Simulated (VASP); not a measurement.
# The cost of calculations on TlAl15N16

The system is a supercell of composition TlAl15N16. A run at the HSE06 level (32 atoms, 2×2×2 k mesh) finished in 10 min in VASP, on one NVIDIA H100 GPU and 1 MPI rank on an AMD EPYC 7R13 (Zen 3).

Cell: 32 atoms, edges of 7.566 Å, angles of 109.5°, 10.42 Å³ per atom. Single points with forces and stress, computed with VASP 6.6.1. Settings: plane waves to 520 eV with PAW (Al, N, Tl_d); a 2×2×2 k mesh; no spin polarisation. Each one ran with one NVIDIA H100 GPU and 1 MPI rank on an AMD EPYC 7R13 (Zen 3).

| Method | Gap (eV) | Pressure (GPa) | Largest force (eV/Å) | Wall time | Notes |
| --- | --- | --- | --- | --- | --- |
| LDA | 3.25 | 3.4 | 0.011 | 19 s |  |
| HSE06 | 4.50 | 6.3 | 0.064 | 10 min | PRECFOCK = Fast |

No cost ratio is given, because of a GPU on a shared host. The gap is 1.25 eV wider with HSE06 than with LDA. The time of HSE06 includes a first step with PBE, which took 24 s.

Each step of the HSE06 run was launched with `mpirun -np 1 vasp_std > vasp.out`.

Each time is the wall time of a single run on a shared host, where other jobs can slow it. Other jobs may have used the GPU too. Gaps lie between the cell's highest filled and lowest empty level on the k mesh. Results belong to these settings; their convergence is not shown here.
